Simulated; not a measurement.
C2H7AlBCl at 2 levels of theory: results, times and hardware

C2H7AlBCl (SMILES [BH2][Al]([CH3])[CH2]Cl) has 12 atoms, and is taken here as neutral and with spin multiplicity 1. A geometry optimisation at the BHLYP-D4/def2-SVP level (113 basis functions) needed 77 s, on 2 threads of an Intel Xeon Platinum 8375C (Ice Lake). Every run below took under five minutes.

Neighbour distances at the start include: C–Cl 1.79 Å, Al–C 2.00 to 2.05 Å, Al–B 2.00 Å, C–H 1.05 to 1.13 Å. Geometry optimisations, computed with an electronic-structure code.

Method    Basis                     Energy (hartree)  Dipole (D)  Wall time  Hardware
B3LYP     STO-3G (40 functions)     −798.72731        1.88        65 s       1 thread, Arm Neoverse V2
BHLYP-D4  def2-SVP (113 functions)  −807.50915        1.46        77 s       2 threads, Intel Xeon Platinum 8375C (Ice Lake)

No cost ratio is given, since the runs differ in hardware and settings.

The BHLYP-D4/def2-SVP run was launched with:
    dft run input.yaml --threads 2 --pin off --max-ram 3072MiB --backend cpu --events-out ev --progress --plain --runs-dir out

Times are wall-clock times, each measured once on a host shared with other jobs, which makes it rough. The program was a development build of December 2026, and later builds may differ in speed. Unless noted, its times include a search for a lower state from other starts. Results belong to these settings; their convergence is not shown here.
